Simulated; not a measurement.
# How long does CCSD(T) take for C5H5N3S?

C5H5N3S (SMILES CCc1nsc(C#N)n1) has 14 atoms, and is taken here as neutral and with spin multiplicity 1. A run at the CCSD(T)/def2-SVP level (155 basis functions) finished in 53 s, on 4 threads of an Arm Neoverse V1. Every run below took under a minute.

Neighbour distances include: N–S 1.65 Å, C–S 1.75 Å, C–N 1.17 to 1.37 Å, C–C 1.42 to 1.53 Å. Single points, computed with an electronic-structure code. Hardware for each run: 4 threads of an Arm Neoverse V1.

| Method | Basis | Energy (hartree) | Correlation energy (hartree) | Wall time | Notes |
| --- | --- | --- | --- | --- | --- |
| MP2 | def2-TZVPP (360 functions) | −754.80418 | −1.56243 | 13 s | 13 frozen orbitals |
| CCSD(T) | def2-SVP (155 functions) | −754.06447 | −1.37381 | 53 s | 13 frozen orbitals |

No ratio is drawn from the two times, since the runs differ in settings.

Another geometry was used too. Neighbour distances include: N–S 1.62 Å, C–S 1.76 Å, C–N 1.15 to 1.35 Å, C–C 1.40 to 1.53 Å. Single point, run with an electronic-structure code. Settings: def2-SVP (155 functions); no search from other starts. r²SCAN-D4 took 2.3 s on 4 threads of an Arm Neoverse V1. Result: energy −755.34431 hartree.

The CCSD(T)/def2-SVP run was launched with `dft run input.yaml --threads 4 --pin off --max-ram 7830MiB --events-out events.jsonl --progress --plain --runs-dir runs`.

Each time is the wall time of a single run on a shared host, where other jobs can slow it. The times of the program are those of a development build of December 2026. Unless noted, its times include a search for a lower state from other starts. The results hold for the settings shown, and need not be converged.
